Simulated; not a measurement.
# What PBE and B3LYP cost for C16H15AuS4

C16H15AuS4 has 36 atoms, and is taken here with a charge of +1 and with spin multiplicity 2. A run at the B3LYP-D4/def2-TZVP level (774 basis functions) finished in 7.0 s, on one NVIDIA H100 GPU and 2 threads of an AMD EPYC 7R13 (Zen 3), building on an earlier run. Every run below took under a minute.

Neighbour distances: Au–S 2.26 Å, C–S 1.72 to 1.83 Å, C–C 1.38 to 1.54 Å, C–H 1.09 to 1.11 Å. Single points, run with an electronic-structure code. Settings: def2-TZVP (774 functions); unrestricted; no search from other starts; density fitting; core potential. Hardware for each run: one NVIDIA H100 GPU and 2 threads of an AMD EPYC 7R13 (Zen 3).
- PBE-D4 (started from an earlier run): 7.0 s; energy −2345.90961 hartree
- B3LYP-D4 (started from an earlier run): 7.0 s; energy −2347.46959 hartree
- PBE0-D4: 10 s; energy −2346.02205 hartree

No ratio to PBE-D4 is drawn for B3LYP-D4 or PBE0-D4, because of different settings or a start from an earlier run.

The B3LYP-D4 run was launched with `dft run in.yaml --threads 2 --pin off --events-out ev --progress --plain --max-ram 32768MiB --backend cuda --devices 0, --max-vram 18GiB`.

Each time is the wall time of a single run on a host shared with other jobs, which makes it rough. Other jobs may have used the GPU too. The times of the program are those of a development build of December 2026. Results belong to these settings; their convergence is not shown here.
